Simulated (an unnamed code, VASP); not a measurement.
# Th3Ge2: results and run times by method

The system is a crystal of composition Th3Ge2. A run at the HSE06 level (10 atoms, 1×1×3 k mesh) finished in 8.0 min in VASP, with 1 MPI rank on an Intel Xeon Platinum 8375C (Ice Lake).

Cell: 10 atoms, space group P4/mbm, edges of 8.017, 8.017 and 4.229 Å, angles of 90°, 27.18 Å³ per atom. Single point with forces and stress, computed with VASP 6.6.1. Settings: plane waves to 410 eV with PAW (Ge_d, Th); a 1×1×3 k mesh; no spin polarisation. HSE06 (PRECFOCK = Fast) took 8.0 min with 1 MPI rank on an Intel Xeon Platinum 8375C (Ice Lake). Result: no gap, pressure −4.3 GPa, largest force 0.100 eV/Å.

The time of HSE06 includes a first step with PBE, which took 60 s.

Starting cell: 10 atoms, space group P4/mbm, edges of 7.991, 7.991 and 4.175 Å, angles of 90°, 26.65 Å³ per atom. Relaxation at fixed volume, computed with the unnamed code. Settings: plane waves to 420 eV with PAW; a 4×4×6 k mesh; no spin polarisation; PBE. Result: no gap.

Each step of the HSE06 run was launched with `mpirun -np 1 vasp_std > vasp.out`.

Times are wall-clock times, each measured once on a shared host, where other jobs can slow it. The 1×1×3 mesh is coarse, and a denser one would cost more. Results belong to these settings; their convergence is not shown here.
